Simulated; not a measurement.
# How long does HSE06 take for Zn31S33?

The system is a supercell of composition Zn31S33. A run at the HSE06 level (64 atoms, 1×1×1 k mesh) finished in 50 s, on one NVIDIA H100 GPU and 2 threads of an AMD EPYC 7R13 (Zen 3). Every run below took under a minute.

Cell: 64 atoms, edges of 10.713 Å, angles of 90°, 19.21 Å³ per atom. Single points with forces, populations and analysis of states, run with an electronic-structure code. Settings: no spin polarisation. Hardware for each run: one NVIDIA H100 GPU and 2 threads of an AMD EPYC 7R13 (Zen 3).

| Method | Basis | k mesh | Gap (eV) | Largest force (eV/Å) | Wall time | Notes |
| --- | --- | --- | --- | --- | --- | --- |
| PBE | PAW, 420 eV | 1×1×1 shifted | 1.76 | 0.116 | 5.1 s | symmetry off |
| r²SCAN | PAW, 500 eV | 1×1×1 shifted | 2.00 | 0.106 | 10 s | symmetry off |
| HSE06 | PAW, 420 eV | 1×1×1 | 2.73 | 0.296 | 50 s |  |

No ratio to PBE is drawn for r²SCAN or HSE06, since the runs differ in settings.

The HSE06 run was launched with `dft run in.yaml --threads 2 --pin off --max-ram 20900MiB --runs-dir r --events-out ev --progress --plain --backend cuda --devices 0, --max-vram 18GiB`.

Each time is the wall time of a single run on a shared host, where other jobs can slow it. Other jobs may have used the GPU too. The program was a development build of December 2026, and later builds may differ in speed. Gaps lie between the cell's highest filled and lowest empty level on the k mesh. The results hold for the settings shown, and need not be converged.
